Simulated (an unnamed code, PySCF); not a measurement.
# C3H11GeNSi: results and run times by method

C3H11GeNSi (SMILES C=CC[N]([SiH3])[GeH3]) has 17 atoms, and is taken here as neutral and with spin multiplicity 1. A TDDFT calculation at the PBE0/def2-SVPD level (230 basis functions) finished in PySCF.

Neighbour distances include: Ge–N 1.83 Å, Si–N 1.73 Å, C–N 1.46 Å, C–C 1.32 to 1.50 Å. Single points, run with the unnamed code. Each run used 4 threads of an Arm Neoverse V1.

| Method | Basis | Energy (hartree) | Wall time | Notes |
| --- | --- | --- | --- | --- |
| r²SCAN-D4 | def2-SVP (161 functions) | −2541.53741 | 2.8 s | no search from other starts |
| HF | STO-3G (58 functions) | −2509.71630 | 0.30 s |  |

No ratio is drawn from the two times, since the runs differ in settings.

Neighbour distances include: Ge–N 1.83 Å, Si–N 1.73 Å, C–N 1.46 Å, C–C 1.32 to 1.50 Å. TDDFT calculation with polarisability and fields on a grid, computed with PySCF 2.14.0 (with in-house routines). Settings: def2-SVPD (230 functions); density fitting; PBE0 (6 singlets and 2 triplets). Result: lowest singlet excitation 5.45 eV, HOMO–LUMO gap 6.72 eV.

The r²SCAN-D4/def2-SVP run was launched with `dft run input.yaml --threads 4 --pin off --max-ram 7830MiB --events-out events.jsonl --progress --plain --runs-dir runs`.

Times are wall-clock times, each measured once on a host shared with other jobs, which makes it rough. The times of the unnamed code are those of a development build of December 2026. Unless noted, its times include a search for a lower state from other starts. The results hold for the settings shown, and need not be converged.
